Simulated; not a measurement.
# The cost of calculations on BSi5

BSi5 has 6 atoms, and is taken here as neutral and with spin multiplicity 2. A run at the B2PLYP/def2-TZVPD level (252 basis functions) took 31 s, on 4 threads of an Arm Neoverse V2, building on an earlier run. Every run below took under a minute.

Neighbour distances: Si–Si 2.25 to 2.49 Å, B–Si 1.89 to 2.10 Å. Single points, run with an electronic-structure code. Settings: def2-TZVPD (252 functions); unrestricted; no search from other starts. Hardware for each run: 4 threads of an Arm Neoverse V2.

| Method | Energy (hartree) | Wall time | Notes |
| --- | --- | --- | --- |
| PBE-D4 | −1471.49386 | 9.0 s | started from an earlier run |
| PBE0-D4 | −1471.59930 | 37 s |  |
| B2PLYP | −1471.59079 | 31 s | 26 frozen orbitals; started from an earlier run |

No ratio to PBE-D4 is drawn for PBE0-D4 or B2PLYP, because of different settings or a start from an earlier run.

The B2PLYP run was launched with `dft run in.yaml --threads 4 --pin off --events-out ev --progress --plain --max-ram 4787MiB`.

Times are wall-clock times, each measured once on a host shared with other jobs, which makes it rough. The times of the program are those of a development build of December 2026. Results belong to these settings; their convergence is not shown here.
